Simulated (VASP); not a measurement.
# W14Mn: results and run times by method

The system is a supercell of composition W14Mn. A run at the r²SCAN level (15 atoms, 3×3×3 k mesh) took 50 min in VASP, with 1 MPI rank on an AMD EPYC (Zen 5).

Cell: 15 atoms, edges of 6.368 Å, angles of 90°, 17.22 Å³ per atom. Single points with forces, stress and populations, computed with VASP 6.6.1. Settings: a 3×3×3 k mesh; spin-polarised.

| Method | Basis | Gap (eV) | Pressure (GPa) | Largest force (eV/Å) | Net moment (μB) | Wall time | Hardware |
| --- | --- | --- | --- | --- | --- | --- | --- |
| PBE | PAW (Mn_pv, W_sv), 400 eV | none | −7.1 | 0.023 | 2.65 | 13 min | 4 MPI ranks, AMD EPYC 7R13 (Zen 3) |
| r²SCAN | PAW (Mn_pv, W_sv), 440 eV | none | −9.1 | 0.330 | 3.09 | 50 min | 1 MPI rank, AMD EPYC (Zen 5) |

No cost ratio is given, since the runs differ in hardware and settings. The time of r²SCAN includes a first step with PBE, which took 19 min. A busy host probably lengthened the run of PBE.

Each step of the r²SCAN run was launched with `mpirun -np 1 vasp_std > vasp.out`.

Each time is the wall time of a single run on a shared host, where other jobs can slow it. The results hold for the settings shown, and need not be converged.
